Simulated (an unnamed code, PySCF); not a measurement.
C2H5FO2Si: results and run times by method

C2H5FO2Si (SMILES C=C[Si](O)(O)F) has 11 atoms, and is taken here as neutral and with spin multiplicity 1. A run at the CCSD(T)/def2-TZVPP level (267 basis functions) finished in 4.6 min in the unnamed code, on 4 threads of an Arm Neoverse V1.

Neighbour distances include: Si–F 1.60 Å, Si–O 1.62 to 1.63 Å, Si–C 1.84 Å, C–C 1.33 Å. Single points, computed with the unnamed code. Each run used 4 threads of an Arm Neoverse V1.

Method      Basis                       Energy (hartree)  Correlation energy (hartree)  HOMO–LUMO gap (eV)  Dipole (D)  Wall time  Notes
LDA         def2-TZVPP (267 functions)  −615.72678        –                             5.48                –           1.4 s
BLYP-D4     def2-TZVPP (267 functions)  −619.27522        –                             5.48                –           2.2 s
B97M-V      def2-TZVPP (267 functions)  −619.17460        –                             6.00                –           9.5 s
r²SCAN-D4   def2-TZVPP (267 functions)  −619.14400        –                             5.97                1.20        4.8 s      also forces
HSE06-D4    def2-TZVPP (267 functions)  −618.83631        –                             6.91                –           3.5 s
PBE0-D4     def2-TZVPP (267 functions)  −618.85851        –                             7.71                –           3.3 s
r²SCAN0-D4  def2-TZVPP (267 functions)  −619.09734        –                             7.99                –           5.5 s
B2PLYP      def2-TZVPP (267 functions)  −618.99434        –                             –                   –           6.5 s      10 frozen orbitals
MP2         def2-QZVPP (505 functions)  −618.36269        −1.25592                      –                   –           26 s       10 frozen orbitals
RPA@PBE     def2-TZVPP (267 functions)  −618.82137        −1.80881                      –                   –           6.5 s      10 frozen orbitals
CCSD(T)     def2-TZVPP (267 functions)  −618.31277        −1.23125                      –                   –           4.6 min    10 frozen orbitals

At the same numerical settings on the same kind of machine, B2PLYP/def2-TZVPP took about 4.7 times as long as LDA/def2-TZVPP, RPA@PBE/def2-TZVPP about 4.7 times and CCSD(T)/def2-TZVPP about 200 times. No ratio to LDA/def2-TZVPP is drawn for r²SCAN-D4/def2-TZVPP or MP2/def2-QZVPP, since the runs differ in settings.

Neighbour distances include: Si–F 1.60 Å, Si–O 1.62 to 1.63 Å, Si–C 1.84 Å, C–C 1.33 Å. Single points, run with PySCF 2.14.0. Each run used 1 thread of an Intel Xeon at 2.5 GHz (Skylake/Cascade Lake).

Method   Basis                     Energy (hartree)  Correlation energy (hartree)  HOMO–LUMO gap (eV)  Dipole (D)  Notes
HF       def2-SVP (113 functions)  −616.55112        –                             14.31               1.48        also forces
PBE0     def2-SVP (113 functions)  −618.32933        –                             7.84                1.32        also forces
MP2      6-31G (68 functions)      −617.27908        −0.58916                      –                   –           10 frozen orbitals; also forces
CCSD(T)  def2-SVP (113 functions)  −617.51939        −0.96827                      –                   –           10 frozen orbitals

The CCSD(T)/def2-TZVPP run was launched with:
    dft run in.yaml --threads 4 --pin off --events-out ev --progress --plain --max-ram 10444MiB

Times are wall-clock times, each measured once on a host shared with other jobs, which makes it rough. The times of the unnamed code are those of a development build of December 2026. Unless noted, its times include a search for a lower state from other starts. Results belong to these settings; their convergence is not shown here.
